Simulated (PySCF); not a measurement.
# CH3Br2Si: results and run times by method

CH3Br2Si (SMILES [SiH3][C](Br)Br) has 7 atoms, and is taken here as neutral and with spin multiplicity 2. A run at the M06-2X/def2-TZVP level (182 basis functions) finished in 25 s in PySCF, on 1 thread of an Arm Neoverse V2. Every run below took under a minute.

Neighbour distances: C–Br 1.86 Å, Si–C 1.87 Å, Si–H 1.49 to 1.50 Å. Single points, computed with PySCF 2.14.0 (with in-house routines). Settings: unrestricted; density fitting. Hardware for each run: 1 thread of an Arm Neoverse V2.

| Method | Basis | Energy (hartree) | Dipole (D) | Wall time |
| --- | --- | --- | --- | --- |
| M06-L | def2-SVPD (150 functions) | −5476.72666 | 0.61 | 18 s |
| HF | cc-pVDZ (101 functions) | −5473.26498 | 1.00 | 2.4 s |
| M06-2X | def2-TZVP (182 functions) | −5477.70683 | 0.75 | 25 s |

No ratio to M06-L/def2-SVPD is drawn for M06-2X/def2-TZVP, since the runs differ in settings.

Each time is the wall time of a single run on a host shared with other jobs, which makes it rough. The results hold for the settings shown, and need not be converged.
